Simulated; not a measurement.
# C2H4ClKSi: results and run times by method

C2H4ClKSi has 9 atoms, and is taken here as neutral and with spin multiplicity 1. A run at the r²SCAN-D4/def2-SVP level (108 basis functions) needed 4.8 s, on 2 threads of an Intel Xeon at 2.5 GHz (Skylake/Cascade Lake). Every run below took under ten seconds.

Neighbour distances include: K–Cl 2.83 Å, K–Si 3.52 Å, Si–Cl 2.10 Å, K–C 2.73 Å. Single points, run with an electronic-structure code. Each run used 2 threads of an Intel Xeon at 2.5 GHz (Skylake/Cascade Lake).

| Method | Basis | Energy (hartree) | Wall time | Notes |
| --- | --- | --- | --- | --- |
| r²SCAN-D4 | def2-SVP (108 functions) | −1427.73368 | 4.8 s | no search from other starts |
| HF | STO-3G (45 functions) | −1410.40318 | 0.83 s |  |

No ratio is drawn from the two times, since the runs differ in settings.

The r²SCAN-D4/def2-SVP run was launched with `dft run input.yaml --threads 2 --pin off --max-ram 4350MiB --events-out events.jsonl --progress --plain --runs-dir runs`.

Times are wall-clock times, each measured once on a host shared with other jobs, which makes it rough. The times of the program are those of a development build of December 2026. Unless noted, its times include a search for a lower state from other starts. The results hold for the settings shown, and need not be converged.
